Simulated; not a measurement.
# The cost of calculations on C2H3O

C2H3O has 6 atoms, and is taken here as neutral and with spin multiplicity 2. A run at the CCSD(T)/def2-TZVPP level (135 basis functions) needed 37 s, on 2 threads of an Arm Neoverse V2. Every run below took under a minute.

Neighbour distances: C–O 1.32 Å, C–C 1.31 Å, O–H 0.97 Å, C–H 1.08 to 1.09 Å. Single points, run with an electronic-structure code. Settings: def2-TZVPP (135 functions); unrestricted. Each run used 2 threads of an Arm Neoverse V2.
- PBE-D4: 1.4 s; energy −153.01449 hartree
- r²SCAN-D4: 3.2 s; energy −153.11119 hartree
- B3LYP-D4: 1.7 s; energy −153.20180 hartree
- PBE0-D4: 1.7 s; energy −153.01859 hartree
- ωB97M-V: 6.5 s; energy −153.13027 hartree
- CCSD(T) (3 frozen orbitals): 37 s; energy −152.88761 hartree, correlation energy −0.57190 hartree

No ratio to PBE-D4 is drawn for the higher levels, because of different settings or searches for a lower state.

The CCSD(T) run was launched with `dft run in.yaml --threads 2 --pin off --events-out ev --progress --plain --max-ram 4352MiB`.

Times are wall-clock times, each measured once on a host shared with other jobs, which makes it rough. The times of the program are those of a development build of December 2026. Unless noted, its times include a search for a lower state from other starts. Results belong to these settings; their convergence is not shown here.
